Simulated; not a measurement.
# The cost of calculations on C6H14Hg

C6H14Hg has 21 atoms, and is taken here as neutral and with spin multiplicity 1. A run at the RPA@PBE/def2-TZVP level (313 basis functions) finished in 17 s, on 4 threads of an Arm Neoverse V1, building on an earlier run. Every run below took under a minute.

Neighbour distances: Hg–C 2.17 Å, C–C 1.53 Å, C–H 1.11 to 1.12 Å. Single points, run with an electronic-structure code. Settings: def2-TZVP (313 functions); no search from other starts; core potential; started from an earlier run. Each one ran with 4 threads of an Arm Neoverse V1.

| Method | Energy (hartree) | Correlation energy (hartree) | HOMO–LUMO gap (eV) | Wall time | Notes |
| --- | --- | --- | --- | --- | --- |
| LDA | −388.12983 | – | 3.94 | 2.8 s |  |
| BLYP-D4 | −390.47542 | – | 3.90 | 6.0 s |  |
| r²SCAN-D4 | −390.53309 | – | 4.49 | 9.5 s |  |
| LC-ωPBE | −390.48830 | – | 9.77 | 6.0 s |  |
| PBE0-D4 | −390.32495 | – | 5.63 | 7.5 s |  |
| MP2 | −389.42288 | −1.51118 | – | 9.0 s | 6 frozen orbitals |
| RPA@PBE | −390.17444 | −2.34131 | – | 17 s | 6 frozen orbitals |

No ratio to LDA is drawn for the higher levels, because of a start from an earlier run.

The RPA@PBE run was launched with `dft run in.yaml --threads 4 --pin off --events-out ev --progress --plain --max-ram 4787MiB`.

Each time is the wall time of a single run on a host shared with other jobs, which makes it rough. The program was a development build of December 2026, and later builds may differ in speed. The results hold for the settings shown, and need not be converged.
